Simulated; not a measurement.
How long does r²SCAN take for InSi2H3Cl?

InSi2H3Cl has 7 atoms, and is taken here with a charge of +1 and with spin multiplicity 1. A run at the r²SCAN-D4/def2-SVP level (95 basis functions) needed 2.2 s, on 1 thread of an Intel Xeon Platinum 8488C (Sapphire Rapids). Every run below took under ten seconds.

Neighbour distances include: In–Cl 2.76 Å, In–Si 3.09 Å, Si–Cl 2.20 Å, Si–Si 2.41 Å. Single points, run with an electronic-structure code. Each one ran with 1 thread of an Intel Xeon Platinum 8488C (Sapphire Rapids).

Method     Basis                    Energy (hartree)  HOMO–LUMO gap (eV)  Wall time  Notes
r²SCAN-D4  def2-SVP (95 functions)  −1230.56015       1.93                2.2 s      no search from other starts; core potential
HF         STO-3G (57 functions)    −6710.29997       –                   0.95 s

No cost ratio is given, since the runs differ in settings.

The r²SCAN-D4/def2-SVP run was launched with:
    dft run input.yaml --threads 1 --pin off --max-ram 2610MiB --events-out events.jsonl --progress --plain --runs-dir runs

Times are wall-clock times, each measured once on a host shared with other jobs, which makes it rough. The times of the program are those of a development build of December 2026. Unless noted, its times include a search for a lower state from other starts. The results hold for the settings shown, and need not be converged.
